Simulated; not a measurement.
# CH7AlBN at 2 levels of theory: results, times and hardware

CH7AlBN (SMILES [CH3][AlH][BH]N) has 11 atoms, and is taken here as neutral and with spin multiplicity 3, which need not be its ground state. A run at the r²SCANh/cc-pVTZ level (222 basis functions) finished in 11 s, on 2 threads of an Arm Neoverse N1.

Neighbour distances include: Al–C 1.96 Å, Al–B 2.14 Å, B–N 1.39 Å, Al–H 1.61 Å. Single points, computed with an electronic-structure code. Hardware for each run: 2 threads of an Arm Neoverse N1.

| Method | Basis | Energy (hartree) | Dipole (D) | Wall time | Notes |
| --- | --- | --- | --- | --- | --- |
| B3LYP5 | def2-TZVP (172 functions) | −364.20548 | 1.82 | 7.0 s | unrestricted; also forces |
| r²SCANh | cc-pVTZ (222 functions) | −364.64837 | – | 11 s | restricted open-shell; no search from other starts; density fitting; scalar-relativistic |

No ratio is drawn from the two times, since the runs differ in settings.

The r²SCANh/cc-pVTZ run was launched with `dft run in.yaml --threads 2 --pin off --events-out ev --progress --plain --max-ram 4352MiB`.

Times are wall-clock times, each measured once on a shared host, where other jobs can slow it. The times of the program are those of a development build of December 2026. Unless noted, its times include a search for a lower state from other starts. Results belong to these settings; their convergence is not shown here.
